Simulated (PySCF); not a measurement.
# C6H11N: results and run times by method

C6H11N (SMILES C=C(C=CC)CN) has 18 atoms, and is taken here as neutral and with spin multiplicity 1. A TDDFT calculation at the PBE0/def2-SVPD level (228 basis functions) needed 32 s in PySCF, on 1 thread of an AMD EPYC 7B13 (Zen 3). Every run below took under five minutes.

Neighbour distances: C–N 1.46 Å, C–C 1.33 to 1.51 Å, N–H 1.01 Å, C–H 1.07 to 1.10 Å. TDDFT calculations with polarisability, run with PySCF 2.14.0 (with in-house routines). Settings: def2-SVPD (228 functions); density fitting.
- B97-D (1 singlet and 2 triplets; Tamm–Dancoff): 61 s on 1 thread of an Intel Xeon at 2.7 GHz; lowest singlet excitation 4.14 eV, HOMO–LUMO gap 3.95 eV
- PBE0 (6 singlets and 2 triplets): 32 s on 1 thread of an AMD EPYC 7B13 (Zen 3); lowest singlet excitation 5.27 eV, HOMO–LUMO gap 5.86 eV

No cost ratio is given, since the runs differ in hardware and settings.

Each time is the wall time of a single run on a shared host, where other jobs can slow it. Results belong to these settings; their convergence is not shown here.
